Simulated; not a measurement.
# How long does HSE06 take for Sr8Ti9O24?

The system is a supercell of composition Sr8Ti9O24. A run at the HSE06 level (41 atoms, 1×1×1 shifted k mesh) needed 7.3 min, on 8 threads of an Arm Neoverse N1. Every run below took under ten minutes.

Starting cell: 41 atoms, edges of 7.783 Å, angles of 90°, 11.50 Å³ per atom. Relaxation of the atoms, computed with an electronic-structure code. Further output: populations. Settings: plane waves to 420 eV with PAW; a 1×1×1 shifted k mesh; no spin polarisation; symmetry off. PBEsol took 26 s on 8 threads of an AMD EPYC 9R45 (Zen 5). Result: gap 0.08 eV.

Cell: 41 atoms, edges of 7.783 Å, angles of 90°, 11.50 Å³ per atom. Its atoms' positions may differ from those above. Single point with forces, populations and analysis of states, run with an electronic-structure code. Settings: plane waves to 420 eV with PAW; a 1×1×1 shifted k mesh; no spin polarisation; symmetry off. HSE06 took 7.3 min on 8 threads of an Arm Neoverse N1. Result: gap 0.47 eV, largest force 0.698 eV/Å.

At one k point in this cell, the results of HSE06 may be off. The forces show that the atoms are well away from equilibrium.

The HSE06 run was launched with `dft run in.yaml --threads 8 --pin off --max-ram 13300MiB --runs-dir r --events-out ev --progress --plain`.

Each time is the wall time of a single run on a host shared with other jobs, which makes it rough. The program was a development build of December 2026, and later builds may differ in speed. Gaps lie between the cell's highest filled and lowest empty level on the k mesh. The 1×1×1 mesh is coarse, and a denser one would cost more. Results belong to these settings; their convergence is not shown here.
